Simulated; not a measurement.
# How long does HSE06 take for ZnSi6O16?

The system is a supercell of composition ZnSi6O16 with a charge of −4 per cell. A run at the HSE06 level (23 atoms, 1×1×1 shifted k mesh) took 32 s, on 8 threads of an Intel Xeon at 2.5 GHz (Skylake/Cascade Lake). Every run below took under a minute.

Cell: 23 atoms, edges of 8.726, 8.726 and 7.186 Å, angles of 65.7°, 65.7° and 48.6°, 15.93 Å³ per atom. Single points with forces, run with an electronic-structure code. Settings: no spin polarisation. Each run used 8 threads of an Intel Xeon at 2.5 GHz (Skylake/Cascade Lake).
- LDA (plane waves to 420 eV with PAW (an earlier set); 1×1×1 shifted mesh): 4.3 s; gap 1.56 eV, largest force 0.567 eV/Å
- PBE (plane waves to 420 eV with PAW (an earlier set); 2×2×2 shifted mesh): 6.7 s; gap 1.58 eV, largest force 0.046 eV/Å
- r²SCAN (plane waves to 500 eV with PAW (an earlier set); 1×1×1 shifted mesh): 7.2 s; gap 2.05 eV, largest force 0.590 eV/Å
- HSE06 (plane waves to 420 eV with PAW (an earlier set); 1×1×1 shifted mesh): 32 s; gap 3.42 eV, largest force 0.824 eV/Å

No ratio to PBE is drawn for r²SCAN or HSE06, since the runs differ in settings. From LDA to HSE06 the gap goes from 1.56 to 3.42 eV.

The HSE06 run was launched with `dft run input.yaml --threads 8 --pin off --max-ram 19783MiB --backend cpu --events-out ev --progress --plain --runs-dir out`.

Each time is the wall time of a single run on a shared host, where other jobs can slow it. The times of the program are those of a development build of December 2026. Gaps lie between the cell's highest filled and lowest empty level on the k mesh. The 1×1×1 mesh is coarse, and a denser one would cost more. Results belong to these settings; their convergence is not shown here.
